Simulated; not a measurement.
# Ge2H5SCl at 2 levels of theory: results, times and hardware

Ge2H5SCl (SMILES [Cl][GeH2][S][GeH3]) has 9 atoms, and is taken here as neutral and with spin multiplicity 3, which need not be its ground state. A run at the ωB97X-V/aug-cc-pVTZ level (333 basis functions) needed 83 s, on 4 threads of an AMD EPYC 9R45 (Zen 5).

Neighbour distances: Ge–Cl 2.16 Å, Ge–S 2.20 to 2.23 Å, Ge–H 1.53 to 1.54 Å. Single points with forces, computed with an electronic-structure code. Settings: restricted open-shell. Each run used 4 threads of an AMD EPYC 9R45 (Zen 5).

| Method | Basis | Energy (hartree) | Dipole (D) | Wall time |
| --- | --- | --- | --- | --- |
| PBEsol | aug-cc-pVDZ (171 functions) | −5009.91232 | 1.81 | 15 s |
| ωB97X-V | aug-cc-pVTZ (333 functions) | −5014.88744 | 4.07 | 83 s |

No cost ratio is given, since the runs differ in settings.

The ωB97X-V/aug-cc-pVTZ run was launched with `dft run in.yaml --threads 4 --pin off --events-out ev --progress --plain --max-ram 10444MiB`.

Each time is the wall time of a single run on a shared host, where other jobs can slow it. The program was a development build of December 2026, and later builds may differ in speed. Unless noted, its times include a search for a lower state from other starts. Results belong to these settings; their convergence is not shown here.
